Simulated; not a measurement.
# What PBE and HSE06 cost for MgSi

The system is a crystal of composition MgSi. A run at the HSE06 level (4 atoms, 6×6×4 k mesh) took 47 s, on one NVIDIA H100 GPU and 2 threads of an AMD EPYC 7R13 (Zen 3). Every run below took under five minutes.

Cell: 4 atoms, space group C2/m, edges of 5.533, 5.533 and 4.776 Å, angles of 109.5°, 109.5° and 31.1°, 17.71 Å³ per atom. Single points with forces and stress, computed with an electronic-structure code. Settings: no spin polarisation.

| Method | Basis | k mesh | Gap (eV) | Pressure (GPa) | Largest force (eV/Å) | Wall time | Hardware | Notes |
| --- | --- | --- | --- | --- | --- | --- | --- | --- |
| PBE | PAW, 420 eV | 9×9×6 | none | 0.5 | 0.148 | 9.5 s | 2 threads, Intel Xeon at 2.5 GHz (Skylake/Cascade Lake) |  |
| r²SCAN | PAW, 500 eV | 9×9×6 | none | −0.7 | 0.216 | 12 s | 2 threads, Arm Neoverse V2 | also fields on a grid |
| HSE06 | PAW, 420 eV | 6×6×4 | none | −0.1 | 0.340 | 47 s | 1 × NVIDIA H100 + 2 threads, AMD EPYC 7R13 (Zen 3) | also bands on a path |
| PBE0 | PAW, 420 eV | 6×6×4 | none | −0.3 | 0.351 | 32 s | 1 × NVIDIA H100 + 2 threads, AMD EPYC 7R13 (Zen 3) |  |

No ratio to PBE is drawn for r²SCAN, HSE06 or PBE0, since the runs differ in hardware and settings.

The starting cell is the same as above. Relaxations of cell and atoms, run with an electronic-structure code. Settings: plane waves to 420 eV with PAW; no spin polarisation.

| Method | k mesh | Relaxed volume (Å³/atom) | Gap (eV) | Wall time | Hardware | Notes |
| --- | --- | --- | --- | --- | --- | --- |
| PBEsol | 9×9×6 | 17.42 | none | 9.3 s | 2 threads, AMD EPYC 9R45 (Zen 5) |  |
| HSE06 | 6×6×4 | 18.04 | none | 2.7 min | 1 × NVIDIA H100 + 2 threads, AMD EPYC 7R13 (Zen 3) | also fields on a grid |

No cost ratio is given, since the runs differ in hardware and settings.

The r²SCAN run was launched with `dft run input.yaml --threads 2 --pin off --max-ram 5632MiB --backend cpu --events-out ev --progress --plain --runs-dir out`.

Times are wall-clock times, each measured once on a shared host, where other jobs can slow it. Other jobs may have used the GPU too. The times of the program are those of a development build of December 2026. The results hold for the settings shown, and need not be converged.
